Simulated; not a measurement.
How long does CCSD(T) take for AlNHO?

AlNHO (SMILES [NH]1[O+]=[Al-2]1) has 4 atoms, and is taken here with a charge of −1 and with spin multiplicity 1. A run at the CCSD(T)/def2-TZVPPD level (142 basis functions) finished in 9.0 s, on 2 threads of an Arm Neoverse V2. Every run below took under ten seconds.

Neighbour distances: Al–O 1.77 Å, Al–N 1.86 Å, N–O 1.51 Å, N–H 1.02 Å. Single points, run with an electronic-structure code. Each run used 2 threads of an Arm Neoverse V2.

Method     Basis                     Energy (hartree)  Wall time  Notes
r²SCAN-D4  def2-SVPD (75 functions)  −372.72339        0.84 s     no search from other starts
HF         STO-3G (20 functions)     −366.90184        0.06 s

No ratio is drawn from the two times, since the runs differ in settings.

Another geometry was used too. Neighbour distances: Al–O 1.78 Å, Al–N 1.90 Å, N–O 1.55 Å, N–H 1.03 Å. Single point, computed with an electronic-structure code. Settings: def2-TZVPPD (142 functions). CCSD(T) (7 frozen orbitals) took 9.0 s on 2 threads of an Arm Neoverse V2. Result: energy −372.39451 hartree, correlation energy −0.57091 hartree.

The CCSD(T)/def2-TZVPPD run was launched with:
    dft run input.yaml --threads 2 --pin off --max-ram 4350MiB --events-out events.jsonl --progress --plain --runs-dir runs

Times are wall-clock times, each measured once on a host shared with other jobs, which makes it rough. The times of the program are those of a development build of December 2026. Unless noted, its times include a search for a lower state from other starts. Results belong to these settings; their convergence is not shown here.
